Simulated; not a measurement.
# Timings for Ga16N16F: PBE, HSE06 and more

The system is a supercell of composition Ga16N16F with a charge of −1 per cell. A run at the HSE06 level (33 atoms, 1×1×1 shifted k mesh) needed 45 s, on 8 threads of an Arm Neoverse V2. Every run below took under a minute.

Cell: 33 atoms, edges of 6.437, 6.437 and 10.487 Å, angles of 90°, 90° and 120°, 11.40 Å³ per atom. Single points with forces, computed with an electronic-structure code. Settings: no spin polarisation. Each run used 8 threads of an Arm Neoverse V2.

| Method | Basis | k mesh | Gap (eV) | Largest force (eV/Å) | Wall time |
| --- | --- | --- | --- | --- | --- |
| LDA | PAW (an earlier set), 420 eV | 1×1×1 shifted | 4.30 | 0.222 | 3.4 s |
| PBE | PAW (an earlier set), 420 eV | 2×2×2 shifted | 3.14 | 0.154 | 10 s |
| r²SCAN | PAW (an earlier set), 500 eV | 1×1×1 shifted | 4.85 | 0.258 | 5.8 s |
| HSE06 | PAW (an earlier set), 420 eV | 1×1×1 shifted | 5.89 | 0.234 | 45 s |

At the same numerical settings on the same kind of machine, HSE06 took about 13 times as long as LDA. No ratio to LDA is drawn for r²SCAN, since the runs differ in settings. The gap is 1.59 eV wider with HSE06 than with LDA. At one k point in this cell, the results of HSE06 may be off.

The HSE06 run was launched with `dft run input.yaml --threads 8 --pin off --max-ram 19783MiB --backend cpu --events-out ev --progress --plain --runs-dir out`.

Each time is the wall time of a single run on a shared host, where other jobs can slow it. The times of the program are those of a development build of December 2026. Gaps lie between the cell's highest filled and lowest empty level on the k mesh. The 1×1×1 mesh is coarse, and a denser one would cost more. Results belong to these settings; their convergence is not shown here.
